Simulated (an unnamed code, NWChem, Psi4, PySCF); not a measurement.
Timings for C2H3F: PBE, CCSD(T) and more

C2H3F (SMILES C=CF) has 6 atoms, and is taken here as neutral and with spin multiplicity 3, which need not be its ground state. A run at the CCSD(T)/def2-TZVP level (111 basis functions) needed 78 s in the unnamed code, on 1 thread of an Intel Xeon Platinum 8259CL (Cascade Lake).

Neighbour distances: C–F 1.34 Å, C–C 1.32 Å, C–H 1.08 Å. Single points, run with the unnamed code. Settings: def2-TZVP (111 functions); unrestricted. Each run used 1 thread of an Intel Xeon Platinum 8259CL (Cascade Lake).

Method   Energy (hartree)  Correlation energy (hartree)  Wall time  Notes
BLYP     −177.68788        –                             7.8 s
PBE      −177.52974        –                             7.2 s
r²SCAN   −177.64863        –                             12 s
HF       −176.82776        –                             4.8 s
B3LYP    −177.73759        –                             14 s
PBE0     −177.54238        –                             11 s
ωB97M-V  −177.66095        –                             59 s
B2PLYP   −177.60069        –                             19 s       3 frozen orbitals
MP2      −177.34702        −0.51926                      5.1 s      3 frozen orbitals
RPA@PBE  −177.64998        −0.85669                      22 s       3 frozen orbitals
CCSD(T)  −177.39357        −0.56581                      78 s       3 frozen orbitals

No ratio to PBE is drawn for the higher levels, because of different settings or searches for a lower state. MP2 gives 92 % of the correlation energy of CCSD(T).

The geometry is the same as above. Single points, run with Psi4 1.11. Settings: def2-TZVP (111 functions); unrestricted.

Method  Energy (hartree)  Correlation energy (hartree)  Dipole (D)  Notes
PBE     −177.52974        –                             1.10
M06-L   −177.70044        –                             1.17        also forces
HF      −176.82776        –                             1.69
B3LYP   −177.73759        –                             1.28        also forces
B2PLYP  −177.60068        –                             –           3 frozen orbitals; density fitting for correlation
MP2     −177.34702        −0.51926                      –           3 frozen orbitals

The geometry is the same as above. Single points, run with PySCF 2.14.0. Settings: def2-TZVP (111 functions); unrestricted. Each run used 1 thread of an Arm Neoverse V2.

Method  Energy (hartree)  Dipole (D)  Notes
PBE     −177.52974        1.10
r²SCAN  −177.64863        1.26
B3LYP   −177.73759        1.28
B2PLYP  −177.60069        –           3 frozen orbitals

The geometry is the same as above. Single points, run with NWChem 7.3.0. Settings: def2-TZVP (111 functions); unrestricted.

Method  Energy (hartree)  Correlation energy (hartree)  Dipole (D)  Notes
PBE     −177.52974        –                             1.10
r²SCAN  −177.64862        –                             –
HF      −176.82776        –                             1.69
PBE0    −177.54238        –                             1.31
B2PLYP  −177.60069        –                             –           3 frozen orbitals
MP2     −177.34702        −0.51926                      –           3 frozen orbitals

The CCSD(T) run was launched with:
    dft run input.yaml --threads 1 --pin off --max-ram 3480MiB --events-out events.jsonl --progress --plain --runs-dir runs

Each time is the wall time of a single run on a host shared with other jobs, which makes it rough. The unnamed code was a development build of December 2026, and later builds may differ in speed. Unless noted, its times include a search for a lower state from other starts. Results belong to these settings; their convergence is not shown here.
